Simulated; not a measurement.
# The cost of calculations on PrAu2

The system is a crystal of composition PrAu2. A run at the r²SCAN+U level (6 atoms, 5×5×5 k mesh) finished in 17 min, on 1 thread of an Intel Xeon Platinum 8259CL (Cascade Lake), building on an earlier run.

Starting cell: 6 atoms, space group Imma, edges of 6.015 Å, angles of 134.3°, 105.8° and 91.6°, 23.66 Å³ per atom. Relaxation of cell and atoms, computed with an electronic-structure code. Settings: plane waves to 660 eV with PAW (another set); a 10×10×10 k mesh; no spin polarisation. PBE took 18 min on 1 thread of an Arm Neoverse N1. Result: relaxed volume 23.64 Å³/atom, no gap.

Another cell: 6 atoms, space group Imma, edges of 5.971 Å, angles of 133.2°, 106.4° and 91.9°, 23.48 Å³ per atom. Single point with forces, stress, bands on a path, DOS, Bader charges, populations and fields on a grid, run with an electronic-structure code. Settings: plane waves to 500 eV with PAW; a 5×5×5 k mesh; spin-polarised; symmetry off; started from an earlier run. r²SCAN+U (U = 3.83 eV on Pr) took 17 min on 1 thread of an Intel Xeon Platinum 8259CL (Cascade Lake). Result: no gap, pressure −1.3 GPa, net moment 4.92 μB.

The r²SCAN+U run was launched with `dft run input.yaml --threads 1 --pin off --max-ram 2560MiB --backend cpu --events-out ev --progress --plain --runs-dir out`.

Times are wall-clock times, each measured once on a host shared with other jobs, which makes it rough. The program was a development build of December 2026, and later builds may differ in speed. Some runs may not have reached the lowest state. The results hold for the settings shown, and need not be converged.
